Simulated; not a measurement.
How long does r²SCAN take for Rb3Sr?

The system is a crystal of composition Rb3Sr. A run at the r²SCAN level (4 atoms, 4×4×4 k mesh) needed 20 s, on 1 thread of an Arm Neoverse V2.

Cell: 4 atoms, space group I4/mmm, edges of 8.446 Å, angles of 132.4°, 132.4° and 69.7°, 80.70 Å³ per atom. Single points with forces and stress, computed with an electronic-structure code. Settings: no spin polarisation.

Method  Basis        k mesh  Gap (eV)  Pressure (GPa)  Wall time  Hardware                    Notes
PBE     PAW, 420 eV  6×6×6   none      0.0             8.0 s      2 threads, Arm Neoverse V1  also fields on a grid
r²SCAN  PAW, 500 eV  4×4×4   none      0.1             20 s       1 thread, Arm Neoverse V2

No cost ratio is given, since the runs differ in hardware and settings.

The starting cell is the same as above. Relaxation of cell and atoms, run with an electronic-structure code. Settings: plane waves to 500 eV with PAW; a 10×10×10 k mesh; no spin polarisation. r²SCAN took 5.8 min on 1 thread of an Arm Neoverse V2. Result: relaxed volume 82.57 Å³/atom, no gap.

The r²SCAN (single point) run was launched with:
    dft run input.yaml --threads 1 --pin off --max-ram 3072MiB --backend cpu --events-out ev --progress --plain --runs-dir out

Times are wall-clock times, each measured once on a shared host, where other jobs can slow it. The times of the program are those of a development build of December 2026. The results hold for the settings shown, and need not be converged.
